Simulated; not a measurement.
# How long does CCSD(T) take for CH2OSSi?

CH2OSSi (SMILES C#[Si]OS) has 6 atoms, and is taken here as neutral and with spin multiplicity 1. A run at the CCSD(T)/def2-TZVPP level (174 basis functions) finished in 55 s, on 2 threads of an Intel Xeon Platinum 8259CL (Cascade Lake). Every run below took under a minute.

Neighbour distances include: S–O 1.67 Å, Si–O 1.64 Å, Si–C 1.66 Å, S–H 1.35 Å. Single points, computed with an electronic-structure code. Settings: def2-TZVPP (174 functions). Each run used 2 threads of an Intel Xeon Platinum 8259CL (Cascade Lake).

| Method | Energy (hartree) | Correlation energy (hartree) | HOMO–LUMO gap (eV) | Wall time | Notes |
| --- | --- | --- | --- | --- | --- |
| PBE-D4 | −801.69928 | – | – | 3.1 s |  |
| r²SCAN-D4 | −802.02045 | – | – | 5.5 s |  |
| B3LYP-D4 | −802.18264 | – | – | 4.3 s |  |
| PBE0-D4 | −801.74393 | – | 3.06 | 4.6 s |  |
| ωB97M-V | −802.05702 | – | – | 13 s |  |
| CCSD(T) | −801.01001 | −0.74819 | – | 55 s | 12 frozen orbitals |

On like hardware and at like settings, r²SCAN-D4 took about 1.8 times as long as PBE-D4, ωB97M-V about 4.1 times and CCSD(T) about 18 times.

The CCSD(T) run was launched with `dft run in.yaml --threads 2 --pin off --events-out ev --progress --plain --max-ram 4352MiB`.

Times are wall-clock times, each measured once on a shared host, where other jobs can slow it. The times of the program are those of a development build of December 2026. Unless noted, its times include a search for a lower state from other starts. The results hold for the settings shown, and need not be converged.
